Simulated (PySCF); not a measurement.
# C4H4Cl2: results and run times by method

C4H4Cl2 (SMILES ClC(Cl)=C1CC1) has 10 atoms, and is taken here as neutral and with spin multiplicity 1. A run at the PBE0/def2-SVP level (112 basis functions) finished in 3.2 s in PySCF, on 1 thread of an Arm Neoverse V2. Every run below took under ten seconds.

Neighbour distances: C–Cl 1.73 Å, C–C 1.31 to 1.51 Å, C–H 1.08 Å. NMR calculation, computed with PySCF 2.14.0 (with in-house routines). Settings: pcSseg-1 (136 functions); density fitting; continuum solvent, dimethylsulfoxide. WP04 took 8.4 s on 1 thread of an Arm Neoverse V2. Result: mean C shielding 100.3 ppm, mean H shielding 30.14 ppm, HOMO–LUMO gap 6.05 eV.

The geometry is the same as above. Single point, run with PySCF 2.14.0 (with in-house routines). Settings: def2-SVP (112 functions); density fitting; continuum solvent, dimethylsulfoxide. PBE0 took 3.2 s on 1 thread of an Arm Neoverse V2. Result: energy −1074.27564 hartree, HOMO–LUMO gap 7.03 eV, dipole 2.91 D.

Each time is the wall time of a single run on a host shared with other jobs, which makes it rough. Results belong to these settings; their convergence is not shown here.
